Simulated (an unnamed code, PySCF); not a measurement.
How long does CCSD(T) take for C4H5BF2O?

C4H5BF2O (SMILES C=CC(=O)CB(F)F) has 13 atoms, and is taken here as neutral and with spin multiplicity 1. A run at the CCSD(T)/def2-SVP level (137 basis functions) took 29 s in the unnamed code, on 4 threads of an Arm Neoverse V1. Every run below took under five minutes.

Neighbour distances include: C–O 1.21 Å, B–F 1.32 to 1.33 Å, C–C 1.34 to 1.52 Å, B–C 1.57 Å. Single points, computed with the unnamed code. Each run used 4 threads of an Arm Neoverse V1.

Method   Basis                       Energy (hartree)  Correlation energy (hartree)  Wall time  Notes
MP2      def2-TZVPP (318 functions)  −454.56766        −1.45456                      7.8 s      8 frozen orbitals
CCSD(T)  def2-SVP (137 functions)    −453.80647        −1.23355                      29 s       8 frozen orbitals

No cost ratio is given, since the runs differ in settings.

Another geometry was used too. Neighbour distances include: C–O 1.21 Å, B–F 1.31 to 1.32 Å, C–C 1.33 to 1.53 Å, B–C 1.58 Å. NMR calculation with fields on a grid, run with PySCF 2.14.0 (with in-house routines). Settings: pcSseg-1 (161 functions); density fitting; PBE0. Result: mean C shielding 58.5 ppm, mean H shielding 26.70 ppm, HOMO–LUMO gap 5.71 eV.

Neighbour distances include: C–O 1.21 Å, B–F 1.31 to 1.32 Å, C–C 1.33 to 1.53 Å, B–C 1.58 Å. Single point, computed with the unnamed code. Settings: def2-SVP (137 functions); no search from other starts. r²SCAN-D4 took 1.7 s on 4 threads of an Arm Neoverse V1. Result: energy −454.72598 hartree.

The CCSD(T)/def2-SVP run was launched with:
    dft run input.yaml --threads 4 --pin off --max-ram 7830MiB --events-out events.jsonl --progress --plain --runs-dir runs

Each time is the wall time of a single run on a shared host, where other jobs can slow it. The times of the unnamed code are those of a development build of December 2026. Unless noted, its times include a search for a lower state from other starts. The results hold for the settings shown, and need not be converged.
